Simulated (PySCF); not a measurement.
# How long does B3LYP take for C6H8?

C6H8 (SMILES C=C1C=C(C)C1) has 14 atoms, and is taken here as neutral and with spin multiplicity 1. An NMR calculation at the B3LYP/pcSseg-1 level (142 basis functions) took 27 s in PySCF, on 1 thread of an Arm Neoverse N1.

Neighbour distances: C–C 1.32 to 1.53 Å, C–H 1.07 to 1.09 Å. TDDFT calculation with polarisability and fields on a grid, computed with PySCF 2.14.0 (with in-house routines). Settings: def2-SVPD (184 functions); density fitting. CAM-B3LYP (4 singlets; Tamm–Dancoff) took 34 s on 1 thread of an Arm Neoverse N1. Result: lowest singlet excitation 6.25 eV, HOMO–LUMO gap 8.43 eV.

The geometry is the same as above. NMR calculation with fields on a grid, computed with PySCF 2.14.0 (with in-house routines). Settings: pcSseg-1 (142 functions); density fitting. B3LYP took 27 s on 1 thread of an Arm Neoverse N1. Result: mean C shielding 78.8 ppm, mean H shielding 28.40 ppm, HOMO–LUMO gap 5.70 eV.

Each time is the wall time of a single run on a shared host, where other jobs can slow it. Results belong to these settings; their convergence is not shown here.
